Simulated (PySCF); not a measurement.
# Timings for C6H9NO2: BLYP and PBE0

C6H9NO2 (SMILES CCCOC(=O)CC#N) has 18 atoms, and is taken here as neutral and with spin multiplicity 1. A TDDFT calculation at the PBE0/def2-SVPD level (258 basis functions) needed 76 s in PySCF, on 1 thread of an Intel Xeon Platinum 8488C (Sapphire Rapids).

Neighbour distances: C–O 1.20 to 1.43 Å, C–N 1.14 Å, C–C 1.44 to 1.53 Å, C–H 1.09 Å. TDDFT calculations with polarisability, run with PySCF 2.14.0 (with in-house routines). Settings: density fitting. Each run used 1 thread of an Intel Xeon Platinum 8488C (Sapphire Rapids).

| Method | Basis | Lowest singlet excitation (eV) | HOMO–LUMO gap (eV) | Wall time | Notes |
| --- | --- | --- | --- | --- | --- |
| BLYP | def2-SVP (171 functions) | 5.57 | 5.36 | 23 s | 6 singlets and 2 triplets; Tamm–Dancoff; continuum solvent, chloroform |
| PBE0 | def2-SVPD (258 functions) | 5.84 | 8.02 | 76 s | 6 singlets and 2 triplets |

No cost ratio is given, since the runs differ in settings.

Each time is the wall time of a single run on a shared host, where other jobs can slow it. The results hold for the settings shown, and need not be converged.
